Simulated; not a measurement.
# The cost of calculations on AlNOIBr

AlNOIBr (SMILES O=NBr.[Al][I]) has 5 atoms, and is taken here as neutral and with spin multiplicity 1. A run at the ωB97X-V/def2-TZVPD level (236 basis functions) needed 79 s, on 1 thread of an Intel Xeon at 2.5 GHz (Skylake/Cascade Lake). Every run below took under five minutes.

Neighbour distances: Al–I 2.54 Å, N–Br 1.98 Å, N–O 1.16 Å. No bond of normal length joins NOBr and AlI, which come within 3.35 Å. Single points, run with an electronic-structure code. Settings: core potential. Each one ran with 1 thread of an Intel Xeon at 2.5 GHz (Skylake/Cascade Lake).

| Method | Basis | Energy (hartree) | Wall time |
| --- | --- | --- | --- |
| PBE-D3(BJ)-ATM | def2-TZVPD (236 functions) | −3243.65306 | 25 s |
| B97M-V | def2-TZVPD (236 functions) | −3243.72500 | 64 s |
| r²SCAN-D3(BJ)-ATM | def2-TZVP (197 functions) | −3244.30662 | 19 s |
| ωB97X-V | def2-TZVPD (236 functions) | −3243.94849 | 79 s |

No ratio to PBE-D3(BJ)-ATM/def2-TZVPD is drawn for B97M-V/def2-TZVPD, r²SCAN-D3(BJ)-ATM/def2-TZVP or ωB97X-V/def2-TZVPD, because of different settings or searches for a lower state.

The ωB97X-V/def2-TZVPD run was launched with `dft run in.yaml --threads 1 --pin off --max-ram 2610MiB --events-out events.jsonl --progress --plain --runs-dir runs`.

Each time is the wall time of a single run on a shared host, where other jobs can slow it. The times of the program are those of a development build of December 2026. Unless noted, its times include a search for a lower state from other starts. Results belong to these settings; their convergence is not shown here.
